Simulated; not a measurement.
# The cost of calculations on C4H16Hf2O8

C4H16Hf2O8 has 30 atoms, and is taken here as neutral and with spin multiplicity 1. A run at the CCSD(T)/def2-SVP level (300 basis functions) finished in 25 s, on one NVIDIA H100 GPU and 4 threads of an AMD EPYC 7R13 (Zen 3). Every run below took under a minute.

Neighbour distances include: Hf–Hf 3.39 Å, Hf–O 1.93 to 2.27 Å, C–O 1.38 to 1.41 Å, Hf–H 2.21 Å. The geometry comes from a search for a transition state. Single points, computed with an electronic-structure code. Settings: core potential. Each run used one NVIDIA H100 GPU and 4 threads of an AMD EPYC 7R13 (Zen 3).

| Method | Basis | Energy (hartree) | Dipole (D) | Wall time | Notes |
| --- | --- | --- | --- | --- | --- |
| LDA | def2-TZVPP | −854.73928 | 1.71 | 6.5 s | also forces |
| PBE-D4 | def2-TZVPP | −859.95434 | 1.69 | 7.7 s | also forces |
| B97M-V | def2-TZVPP | −860.58443 | 1.72 | 7.9 s | also forces |
| r²SCAN-D4 | def2-TZVPP | −860.42289 | 1.73 | 6.9 s | also forces |
| B3LYP-D4 | def2-TZVPP | −860.83839 | 1.80 | 6.3 s | also forces |
| PBE0-D4 | def2-TZVPP | −859.89888 | 1.79 | 7.0 s | also forces |
| ωB97M-V | def2-TZVPP | −860.33225 | 1.81 | 16 s | also forces |
| B2PLYP | def2-TZVPP | −860.02254 | – | 13 s |  |
| MP2 | def2-TZVPP | −858.81262 | – | 6.1 s |  |
| CCSD(T) | def2-SVP (300 functions) | −857.26353 | – | 25 s |  |

No ratio to PBE-D4/def2-TZVPP is drawn for the higher levels, because of different settings or a GPU on a shared host.

Each time is the wall time of a single run on a host shared with other jobs, which makes it rough. Other jobs may have used the GPU too. The times of the program are those of a development build of December 2026. Unless noted, its times include a search for a lower state from other starts. The results hold for the settings shown, and need not be converged.
